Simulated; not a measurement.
# Timings for C2H5BS: LDA and B2PLYP

C2H5BS (SMILES CBC=S) has 9 atoms, and is taken here as neutral and with spin multiplicity 3, which need not be its ground state. A run at the B2PLYP/def2-SVP level (85 basis functions) finished in 6.5 s, on 2 threads of an Arm Neoverse V2.

Neighbour distances: C–S 1.62 Å, B–C 1.53 to 1.57 Å, C–H 1.09 to 1.10 Å, B–H 1.20 Å. Single point with forces, run with an electronic-structure code. Settings: def2-SVP (85 functions); unrestricted; no search from other starts. B2PLYP (8 frozen orbitals) took 6.5 s on 2 threads of an Arm Neoverse V2. Result: energy −501.67579 hartree.

Another geometry was used too. Neighbour distances include: C–S 1.49 Å, B–S 2.18 Å, B–C 1.41 to 1.44 Å, C–H 1.00 to 1.01 Å. The geometry need not be a minimum. Single point, computed with an electronic-structure code. Settings: def2-SVPD (127 functions); restricted open-shell; no search from other starts. LDA took 0.90 s on 2 threads of an Arm Neoverse V2. Result: energy −499.45545 hartree.

The B2PLYP/def2-SVP run was launched with `dft run in.yaml --threads 2 --pin off --events-out ev --progress --plain --max-ram 4352MiB`.

Each time is the wall time of a single run on a host shared with other jobs, which makes it rough. The program was a development build of December 2026, and later builds may differ in speed. Results belong to these settings; their convergence is not shown here.
